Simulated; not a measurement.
CH5FOSn: results and run times by method

CH5FOSn has 9 atoms, and is taken here as neutral and with spin multiplicity 1. A run at the r²SCAN-D4/def2-SVP level (93 basis functions) needed 7.0 s, on 2 threads of an Intel Xeon at 2.5 GHz (Skylake/Cascade Lake).

Neighbour distances include: Sn–O 2.09 Å, Sn–C 2.26 Å, F–H 0.97 Å, O–H 0.96 Å. No bond of normal length joins CH4OSn and HF, which come within 1.53 Å. Single points, computed with an electronic-structure code. Each run used 2 threads of an Intel Xeon at 2.5 GHz (Skylake/Cascade Lake).

Method     Basis                    Energy (hartree)  Wall time  Notes
r²SCAN-D4  def2-SVP (93 functions)  −430.29715        7.0 s      no search from other starts; core potential
HF         STO-3G (47 functions)    −6175.42291       3.3 s

No ratio is drawn from the two times, since the runs differ in settings. A busy host probably lengthened the run of HF/STO-3G.

The r²SCAN-D4/def2-SVP run was launched with:
    dft run input.yaml --threads 2 --pin off --max-ram 4350MiB --events-out events.jsonl --progress --plain --runs-dir runs

Times are wall-clock times, each measured once on a host shared with other jobs, which makes it rough. The program was a development build of December 2026, and later builds may differ in speed. Unless noted, its times include a search for a lower state from other starts. The results hold for the settings shown, and need not be converged.
